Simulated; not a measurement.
# What PBE and CCSD(T) cost for C2H5F2

C2H5F2 has 9 atoms, and is taken here as neutral and with spin multiplicity 2. A run at the CCSD(T)/def2-TZVPP level (194 basis functions) needed 2.7 min, on 4 threads of a virtual AMD Turin. Every run below took under five minutes.

Neighbour distances: C–F 1.34 to 1.38 Å, C–H 1.08 to 1.09 Å. No bond of normal length joins CH3F and CH2F, which come within 2.44 Å. The geometry need not be a minimum. Single points, computed with an electronic-structure code. Settings: unrestricted. Each run used 4 threads of a virtual AMD Turin.

| Method | Basis | Energy (hartree) | Correlation energy (hartree) | Wall time | Notes |
| --- | --- | --- | --- | --- | --- |
| LDA | def2-TZVPP (194 functions) | −276.89018 | – | 1.5 s |  |
| PBE-D4 | def2-TZVPP (194 functions) | −278.63587 | – | 2.0 s |  |
| B97M-V | def2-TZVPP (194 functions) | −278.85856 | – | 7.0 s |  |
| r²SCAN-D4 | def2-TZVPP (194 functions) | −278.80427 | – | 3.3 s |  |
| HF | STO-3G (25 functions) | −273.70267 | – | 0.25 s |  |
| B3LYP-D4 | def2-TZVPP (194 functions) | −278.95176 | – | 3.0 s |  |
| PBE0-D4 | def2-TZVPP (194 functions) | −278.64784 | – | 3.1 s |  |
| ωB97M-V | def2-TZVPP (194 functions) | −278.83286 | – | 6.5 s |  |
| PBE-QIDH | def2-TZVPP (194 functions) | −278.60883 | – | 4.0 s | 4 frozen orbitals |
| MP2 | def2-QZVPP (378 functions) | −278.48588 | −0.90015 | 16 s | 4 frozen orbitals |
| RPA@PBE | def2-TZVPP (194 functions) | −278.86009 | −1.33379 | 4.2 s | 4 frozen orbitals |
| CCSD(T) | def2-TZVPP (194 functions) | −278.46080 | −0.88793 | 2.7 min | 4 frozen orbitals |

No ratio to PBE-D4/def2-TZVPP is drawn for the higher levels, because of different settings or searches for a lower state.

The CCSD(T)/def2-TZVPP run was launched with `dft run in.yaml --threads 4 --pin off --events-out ev --progress --plain --max-ram 9574MiB`.

Times are wall-clock times, each measured once on a host shared with other jobs, which makes it rough. The times of the program are those of a development build of December 2026. Unless noted, its times include a search for a lower state from other starts. Results belong to these settings; their convergence is not shown here.
